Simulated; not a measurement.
Timings for LaF3: PBE, PBE0 and more

The system is a periodic cell of composition LaF3. A run at the PBE0 level (24 atoms, 6×6×2 k mesh) finished in 7.3 min, on 6 threads of an Intel Xeon Platinum 8259CL (Cascade Lake).

Starting cell: 24 atoms, space group P6_3/mcm, edges of 7.261, 7.261 and 7.165 Å, angles of 90°, 90° and 120°, 13.63 Å³ per atom. Relaxations of cell and atoms, run with an electronic-structure code. Settings: a 6×6×4 k mesh; no spin polarisation.

Method  Basis                         Relaxed volume (Å³/atom)  Gap (eV)  Wall time  Hardware                                              Notes
PBE     PAW (an earlier set), 420 eV  13.69                     4.98      59 s       8 threads, Intel Xeon 6975P-C (Granite Rapids)
PBEsol  PAW (an earlier set), 420 eV  13.00                     5.20      71 s       8 threads, Intel Xeon 6975P-C (Granite Rapids)
r²SCAN  PAW (an earlier set), 500 eV  13.29                     5.86      2.4 min    8 threads, Intel Xeon Platinum 8259CL (Cascade Lake)  also fields on a grid

No ratio to PBE is drawn for r²SCAN, since the runs differ in hardware and settings.

Another cell: 24 atoms, space group P6_3/mcm, edges of 7.180, 7.180 and 7.142 Å, angles of 90°, 90° and 120°, 13.29 Å³ per atom. Single point with forces, stress, DOS, Bader charges, populations and fields on a grid, run with an electronic-structure code. Settings: plane waves to 420 eV with PAW (an earlier set); a 6×6×2 k mesh; no spin polarisation. PBE0 took 7.3 min on 6 threads of an Intel Xeon Platinum 8259CL (Cascade Lake). Result: gap 8.44 eV, pressure 0.2 GPa, largest force 0.125 eV/Å.

The PBE0 run was launched with:
    dft run input.yaml --threads 6 --pin off --max-ram 14336MiB --backend cpu --events-out ev --progress --plain --runs-dir out

Each time is the wall time of a single run on a shared host, where other jobs can slow it. The program was a development build of December 2026, and later builds may differ in speed. Gaps are read on the k mesh, which can miss the band edges. The results hold for the settings shown, and need not be converged.
